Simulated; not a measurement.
# How long does HSE06 take for Ga16AlN14?

The system is a supercell of composition Ga16AlN14 with a charge of −1 per cell. A run at the HSE06 level (31 atoms, 1×1×1 shifted k mesh) took 40 s, on 8 threads of an Arm Neoverse V2, building on an earlier run. Every run below took under a minute.

Cell: 31 atoms, edges of 6.437, 6.437 and 10.487 Å, angles of 90°, 90° and 120°, 12.14 Å³ per atom. Single points with forces, computed with an electronic-structure code. Settings: a 1×1×1 shifted k mesh; no spin polarisation. Each one ran with 8 threads of an Arm Neoverse V2.
- LDA (plane waves to 420 eV with PAW (an earlier set)): 3.1 s; gap 1.25 eV, largest force 0.335 eV/Å
- PBE (plane waves to 550 eV with PAW (an earlier set)): 4.5 s; gap 1.31 eV, largest force 0.018 eV/Å
- r²SCAN (plane waves to 500 eV with PAW (an earlier set)): 5.5 s; gap 1.48 eV, largest force 0.207 eV/Å
- HSE06 (plane waves to 420 eV with PAW (an earlier set); started from an earlier run; also populations and analysis of states): 40 s; gap 2.04 eV, largest force 0.354 eV/Å

No ratio to PBE is drawn for r²SCAN or HSE06, since the runs differ in settings. From LDA to HSE06 the gap goes from 1.25 to 2.04 eV. At one k point in this cell, the results of HSE06 may be off.

The HSE06 run was launched with `dft run input.yaml --threads 8 --pin off --max-ram 18841MiB --backend cpu --events-out ev --progress --plain --runs-dir out`.

Times are wall-clock times, each measured once on a shared host, where other jobs can slow it. The program was a development build of December 2026, and later builds may differ in speed. Gaps lie between the cell's highest filled and lowest empty level on the k mesh. The 1×1×1 mesh is coarse, and a denser one would cost more. The results hold for the settings shown, and need not be converged.
